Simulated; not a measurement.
The cost of calculations on GeSiHF2

GeSiHF2 (SMILES F[Si+]=[GeH][F]) has 5 atoms, and is taken here with a charge of +1 and with spin multiplicity 1. A run at the r²SCAN-D4/def2-SVP level (83 basis functions) needed 1.2 s, on 1 thread of an Intel Xeon 6975P-C (Granite Rapids). Every run below took under ten seconds.

Neighbour distances: Ge–Si 2.62 Å, Ge–F 1.75 Å, Si–F 1.58 Å, Ge–H 1.62 Å. Single points, computed with an electronic-structure code. Each run used 1 thread of an Intel Xeon 6975P-C (Granite Rapids).

Method     Basis                    Energy (hartree)  HOMO–LUMO gap (eV)  Wall time  Notes
r²SCAN-D4  def2-SVP (83 functions)  −2565.87961       3.08                1.2 s      no search from other starts
HF         STO-3G (38 functions)    −2533.80502       –                   0.18 s

No ratio is drawn from the two times, since the runs differ in settings.

The r²SCAN-D4/def2-SVP run was launched with:
    dft run input.yaml --threads 1 --pin off --max-ram 2610MiB --events-out events.jsonl --progress --plain --runs-dir runs

Times are wall-clock times, each measured once on a host shared with other jobs, which makes it rough. The times of the program are those of a development build of December 2026. Unless noted, its times include a search for a lower state from other starts. Results belong to these settings; their convergence is not shown here.
